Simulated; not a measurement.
# C2H4BS: results and run times by method

C2H4BS has 8 atoms, and is taken here with a charge of −1 and with spin multiplicity 1. A run at the CCSD(T)/def2-TZVPPD level (230 basis functions) took 37 s, on 2 threads of an AMD EPYC 9R45 (Zen 5). Every run below took under a minute.

Neighbour distances: C–S 1.79 Å, B–S 1.71 Å, B–C 1.41 Å, C–H 1.09 to 1.10 Å. Single points, computed with an electronic-structure code. Settings: def2-TZVPPD (230 functions). Hardware for each run: 2 threads of an AMD EPYC 9R45 (Zen 5).
- PBE-D4: 1.1 s; energy −501.35315 hartree
- r²SCAN-D4: 1.8 s; energy −501.57090 hartree
- B3LYP-D4: 1.4 s; energy −501.70173 hartree
- PBE0-D4: 1.3 s; energy −501.39183 hartree, HOMO–LUMO gap 3.27 eV
- ωB97M-V: 4.0 s; energy −501.58347 hartree
- CCSD(T) (8 frozen orbitals): 37 s; energy −500.94010 hartree, correlation energy −0.69874 hartree

At the same numerical settings on the same kind of machine, r²SCAN-D4 took about 1.7 times as long as PBE-D4, ωB97M-V about 3.8 times and CCSD(T) about 35 times. The highest filled level lies above zero in at least one run, where the extra charge is then held only by the finite basis.

The CCSD(T) run was launched with `dft run in.yaml --threads 2 --pin off --events-out ev --progress --plain --max-ram 4352MiB`.

Times are wall-clock times, each measured once on a host shared with other jobs, which makes it rough. The program was a development build of December 2026, and later builds may differ in speed. Unless noted, its times include a search for a lower state from other starts. The results hold for the settings shown, and need not be converged.
